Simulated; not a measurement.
# The cost of calculations on GeSi3H9Br

GeSi3H9Br (SMILES [GeH3][SiH2][SiH2][SiH2]Br) has 14 atoms, and is taken here as neutral and with spin multiplicity 1. A run at the CCSD(T)/def2-SVP level (163 basis functions) finished in 2.3 min, on 2 threads of an Intel Xeon at 2.5 GHz (Skylake/Cascade Lake).

Neighbour distances include: Si–Br 2.25 Å, Ge–Si 2.39 Å, Si–Si 2.34 to 2.35 Å, Ge–H 1.53 to 1.54 Å. Single points, computed with an electronic-structure code. Hardware for each run: 2 threads of an Intel Xeon at 2.5 GHz (Skylake/Cascade Lake).
- MP2 (def2-TZVPP, 348 functions; 33 frozen orbitals): 61 s; energy −5520.81304 hartree, correlation energy −0.91544 hartree
- CCSD(T) (def2-SVP, 163 functions; 33 frozen orbitals): 2.3 min; energy −5519.86905 hartree, correlation energy −0.85972 hartree

No cost ratio is given, since the runs differ in settings.

Another geometry was used too. Neighbour distances include: Si–Br 2.24 Å, Ge–Si 2.34 Å, Si–Si 2.32 to 2.33 Å, Ge–H 1.50 Å. Single point, run with an electronic-structure code. Settings: def2-SVP (163 functions); no search from other starts. r²SCAN-D4 took 7.5 s on 2 threads of an Intel Xeon at 2.5 GHz (Skylake/Cascade Lake). Result: energy −5524.14297 hartree, HOMO–LUMO gap 5.51 eV.

The CCSD(T)/def2-SVP run was launched with `dft run input.yaml --threads 2 --pin off --max-ram 5220MiB --events-out events.jsonl --progress --plain --runs-dir runs`.

Times are wall-clock times, each measured once on a host shared with other jobs, which makes it rough. The times of the program are those of a development build of December 2026. Unless noted, its times include a search for a lower state from other starts. Results belong to these settings; their convergence is not shown here.
